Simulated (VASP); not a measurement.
# Si4C: results and run times by method

The system is a crystal of composition Si4C. A run at the r²SCAN level (5 atoms, 14×14×14 k mesh) took 22 min in VASP, with 1 MPI rank on an AMD EPYC (Zen 5).

Cell: 5 atoms, space group I4/mmm, edges of 4.848 Å, angles of 95.2°, 95.2° and 145°, 12.45 Å³ per atom. Single points with forces and stress, run with VASP 6.6.1. Settings: a 14×14×14 k mesh; no spin polarisation.
- PBE (plane waves to 520 eV with PAW (C, Si)): 1.7 min with 1 MPI rank on an Intel Xeon 6975P-C (Granite Rapids); no gap, pressure 0.0 GPa, largest force 0.005 eV/Å
- r²SCAN (plane waves to 660 eV with PAW (C, Si)): 22 min with 1 MPI rank on an AMD EPYC (Zen 5); no gap, pressure −2.8 GPa, largest force 0.022 eV/Å

No ratio is drawn from the two times, since the runs differ in hardware and settings. The time of r²SCAN includes a first step with PBE, which took 4.8 min.

Each step of the r²SCAN run was launched with `mpirun -np 1 vasp_std > vasp.out`.

Each time is the wall time of a single run on a host shared with other jobs, which makes it rough. The results hold for the settings shown, and need not be converged.
